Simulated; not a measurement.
# C3H6OSi: results and run times by method

C3H6OSi has 11 atoms, and is taken here with a charge of +1 and with spin multiplicity 2. A run at the PBE-QIDH/6-31G level (61 basis functions) needed 2.1 s, on 4 threads of an Intel Xeon 6975P-C (Granite Rapids). Every run below took under a minute.

Neighbour distances include: Si–C 1.88 Å, C–O 1.34 to 1.49 Å, C–C 1.31 to 1.43 Å, Si–H 1.48 to 1.49 Å. Single point with forces, run with an electronic-structure code. Settings: 6-31G (61 functions); unrestricted. PBE-QIDH (9 frozen orbitals) took 2.1 s on 4 threads of an Intel Xeon 6975P-C (Granite Rapids). Result: energy −481.45784 hartree.

Another geometry was used too. Neighbour distances include: Si–C 1.65 Å, C–O 1.51 Å, C–C 1.32 to 1.42 Å, Si–H 1.14 to 1.59 Å. No bond of normal length joins C3H5OSi and H, which come within 1.75 Å. The geometry need not be a minimum. Single point with forces, computed with an electronic-structure code. Settings: STO-3G (35 functions); unrestricted. B97M-V took 10 s on 4 threads of an Intel Xeon 6975P-C (Granite Rapids). Result: energy −476.21216 hartree.

The PBE-QIDH/6-31G run was launched with `dft run in.yaml --threads 4 --pin off --events-out ev --progress --plain --max-ram 10444MiB`.

Times are wall-clock times, each measured once on a host shared with other jobs, which makes it rough. The program was a development build of December 2026, and later builds may differ in speed. Unless noted, its times include a search for a lower state from other starts. Results belong to these settings; their convergence is not shown here.
